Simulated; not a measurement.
# BSi54: results and run times by method

The system is a supercell of composition BSi54 with a charge of +1 per cell. A run at the HSE06 level (55 atoms, 1×1×1 shifted k mesh) needed 32 s, on 8 threads of an Intel Xeon 6975P-C (Granite Rapids), building on an earlier run. Every run below took under a minute.

Cell: 55 atoms, edges of 11.603 Å, angles of 60°, 20.08 Å³ per atom. Single points with forces, run with an electronic-structure code. Settings: no spin polarisation. Hardware for each run: 8 threads of an Intel Xeon 6975P-C (Granite Rapids).

| Method | Basis | k mesh | Gap (eV) | Largest force (eV/Å) | Wall time | Notes |
| --- | --- | --- | --- | --- | --- | --- |
| PBE | PAW (an earlier set), 420 eV | 2×2×2 shifted | 0.67 | 0.010 | 5.6 s | started from an earlier run; also populations and analysis of states |
| r²SCAN | PAW (an earlier set), 500 eV | 2×2×2 shifted | 0.84 | 0.190 | 14 s |  |
| HSE06 | PAW (an earlier set), 420 eV | 1×1×1 shifted | – | 0.354 | 32 s | started from an earlier run; also populations and analysis of states |

No ratio to PBE is drawn for r²SCAN or HSE06, since the runs differ in settings. At one k point in this cell, the results of HSE06 may be off.

The HSE06 run was launched with `dft run input.yaml --threads 8 --pin off --max-ram 18841MiB --backend cpu --events-out ev --progress --plain --runs-dir out`.

Each time is the wall time of a single run on a shared host, where other jobs can slow it. The times of the program are those of a development build of December 2026. Gaps lie between the cell's highest filled and lowest empty level on the k mesh. Results belong to these settings; their convergence is not shown here.
